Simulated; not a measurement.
# YGa34N36 at 2 levels of theory: results, times and hardware

The system is a supercell of composition YGa34N36 with a charge of −3 per cell. A run at the HSE06 level (71 atoms, 1×1×1 shifted k mesh) finished in 20 s, on one NVIDIA H100 GPU and 4 threads of an AMD EPYC 7R13 (Zen 3).

Cell: 71 atoms, edges of 9.656, 9.656 and 10.487 Å, angles of 90°, 90° and 120°, 11.93 Å³ per atom. Single points with forces, run with an electronic-structure code. Settings: a 1×1×1 shifted k mesh; no spin polarisation. Each run used one NVIDIA H100 GPU and 4 threads of an AMD EPYC 7R13 (Zen 3).

| Method | Basis | Gap (eV) | Largest force (eV/Å) | Wall time |
| --- | --- | --- | --- | --- |
| r²SCAN | PAW (an earlier set), 500 eV | 2.92 | 0.297 | 3.2 s |
| HSE06 | PAW (an earlier set), 420 eV | 3.80 | 0.350 | 20 s |

No cost ratio is given, since the runs differ in settings.

Each time is the wall time of a single run on a host shared with other jobs, which makes it rough. Other jobs may have used the GPU too. The times of the program are those of a development build of December 2026. Gaps lie between the cell's highest filled and lowest empty level on the k mesh. The 1×1×1 mesh is coarse, and a denser one would cost more. The results hold for the settings shown, and need not be converged.
